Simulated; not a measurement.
# Timings for AuTlTe2: PBEsol and r²SCAN

The system is a crystal of composition AuTlTe2. A relaxation of cell and atoms at the r²SCAN+rVV10 level (4 atoms, 6×6×6 k mesh) needed 54 s, on 2 threads of an Arm Neoverse V2. Every run below took under a minute.

Starting cell: 4 atoms, space group R-3m, edges of 7.559 Å, angles of 32°, 27.00 Å³ per atom. Relaxation of cell and atoms, run with an electronic-structure code. Settings: plane waves to 500 eV with PAW; a 6×6×6 k mesh; no spin polarisation. r²SCAN+rVV10 took 54 s on 2 threads of an Arm Neoverse V2. Result: relaxed volume 27.43 Å³/atom, no gap.

Starting cell: 4 atoms, space group R-3m, edges of 7.943 Å, angles of 33.5°, 34.06 Å³ per atom. Relaxation of cell and atoms, computed with an electronic-structure code. Settings: plane waves to 420 eV with PAW; a 6×6×6 k mesh; no spin polarisation. PBEsol took 31 s on 2 threads of an Arm Neoverse V2. Result: relaxed volume 27.00 Å³/atom, no gap.

The r²SCAN+rVV10 run was launched with `dft run input.yaml --threads 2 --pin off --max-ram 2211MiB --backend cpu --events-out ev --progress --plain --runs-dir out`.

Each time is the wall time of a single run on a host shared with other jobs, which makes it rough. The times of the program are those of a development build of December 2026. Results belong to these settings; their convergence is not shown here.
